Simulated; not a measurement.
# What HF and r²SCAN cost for SiN4H6

SiN4H6 (SMILES N#[Si]N.NN) has 11 atoms, and is taken here as neutral and with spin multiplicity 1. A run at the r²SCAN-D4/def2-SVP level (104 basis functions) needed 3.3 s, on 1 thread of an Arm Neoverse V2.

Neighbour distances: Si–N 1.56 to 1.69 Å, N–N 1.46 Å, N–H 1.01 to 1.02 Å. No bond of normal length joins SiN2H2 and N2H4, which come within 2.39 Å. Single points, run with an electronic-structure code. Each one ran with 1 thread of an Arm Neoverse V2.

| Method | Basis | Energy (hartree) | HOMO–LUMO gap (eV) | Wall time | Notes |
| --- | --- | --- | --- | --- | --- |
| r²SCAN-D4 | def2-SVP (104 functions) | −511.57223 | 3.47 | 3.3 s | no search from other starts |
| HF | STO-3G (35 functions) | −503.81502 | – | 0.24 s |  |

No cost ratio is given, since the runs differ in settings.

The r²SCAN-D4/def2-SVP run was launched with `dft run input.yaml --threads 1 --pin off --max-ram 2610MiB --events-out events.jsonl --progress --plain --runs-dir runs`.

Times are wall-clock times, each measured once on a host shared with other jobs, which makes it rough. The program was a development build of December 2026, and later builds may differ in speed. Unless noted, its times include a search for a lower state from other starts. Results belong to these settings; their convergence is not shown here.
